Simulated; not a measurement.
# Timings for Rb2MgF4: PBEsol and r²SCAN

The system is a crystal of composition Rb2MgF4. A relaxation of cell and atoms at the r²SCAN+rVV10 level (7 atoms, 8×8×8 k mesh) needed 4.4 min, on 4 threads of an Arm Neoverse V2.

Starting cell: 7 atoms, space group R-3m, edges of 11.668 Å, angles of 18.6°, 20.10 Å³ per atom. Relaxation of cell and atoms, run with an electronic-structure code. Settings: plane waves to 500 eV with PAW; an 8×8×8 k mesh; no spin polarisation. r²SCAN+rVV10 took 4.4 min on 4 threads of an Arm Neoverse V2. Result: relaxed volume 19.30 Å³/atom, gap 4.39 eV.

Starting cell: 7 atoms, space group R-3m, edges of 11.259 Å, angles of 17.5°, 16.09 Å³ per atom. Relaxation of cell and atoms, run with an electronic-structure code. Settings: plane waves to 420 eV with PAW; an 8×8×8 k mesh; no spin polarisation. PBEsol took 58 s on 4 threads of an Arm Neoverse V2. Result: relaxed volume 20.10 Å³/atom, gap 0.46 eV.

The r²SCAN+rVV10 run was launched with `dft run input.yaml --threads 4 --pin off --max-ram 4608MiB --backend cpu --events-out ev --progress --plain --runs-dir out`.

Times are wall-clock times, each measured once on a host shared with other jobs, which makes it rough. The times of the program are those of a development build of December 2026. Gaps are read on the k mesh, which can miss the band edges. Results belong to these settings; their convergence is not shown here.
